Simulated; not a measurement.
Ti12C8H4O4F4: results and run times by method

The system is a sheet of composition Ti12C8H4O4F4. A run at the r²SCAN level (32 atoms, 7×7×1 k mesh) took 50 s, on 8 threads of an Intel Xeon 6975P-C (Granite Rapids). Every run below took under a minute.

Cell: 32 atoms, edges of 6.163, 6.163 and 41.800 Å, angles of 90°, 90° and 120°. Single points, run with an electronic-structure code. Settings: a 7×7×1 k mesh; no spin polarisation. Each one ran with 8 threads of an Intel Xeon 6975P-C (Granite Rapids).

Method  Basis        Gap (eV)  Wall time
PBE     PAW, 420 eV  none      28 s
r²SCAN  PAW, 500 eV  none      50 s

No ratio is drawn from the two times, since the runs differ in settings.

The r²SCAN run was launched with:
    dft run input.yaml --threads 8 --pin off --max-ram 24576MiB --backend cpu --events-out ev --progress --plain --runs-dir out

Times are wall-clock times, each measured once on a host shared with other jobs, which makes it rough. The program was a development build of December 2026, and later builds may differ in speed. Results belong to these settings; their convergence is not shown here.
